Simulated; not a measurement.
# C4H8GeSe: results and run times by method

C4H8GeSe (SMILES C1=C[Se][GeH2][CH2]C1) has 14 atoms, and is taken here as neutral and with spin multiplicity 3, which need not be its ground state. A run at the PBE0/def2-SVPD level (223 basis functions) took 11 s, on 4 threads of an Arm Neoverse V2. Every run below took under a minute.

Neighbour distances include: Ge–Se 2.39 Å, C–Se 1.92 Å, Ge–C 1.98 Å, C–C 1.35 to 1.55 Å. Single point, run with an electronic-structure code. Settings: def2-SVPD (223 functions); unrestricted. PBE0 took 11 s on 4 threads of an Arm Neoverse V2. Result: energy −4634.27339 hartree.

Another geometry was used too. Neighbour distances include: Ge–Se 2.34 Å, C–Se 1.91 Å, Ge–C 1.99 Å, C–C 1.32 to 1.53 Å. Single point, run with an electronic-structure code. Settings: def2-SVP (160 functions); unrestricted; no search from other starts. r²SCAN-D4 took 4.8 s on 4 threads of an Arm Neoverse V2. Result: energy −4634.88707 hartree.

The PBE0/def2-SVPD run was launched with `dft run input.yaml --threads 4 --pin off --max-ram 7830MiB --events-out events.jsonl --progress --plain --runs-dir runs`.

Times are wall-clock times, each measured once on a shared host, where other jobs can slow it. The program was a development build of December 2026, and later builds may differ in speed. Unless noted, its times include a search for a lower state from other starts. The results hold for the settings shown, and need not be converged.
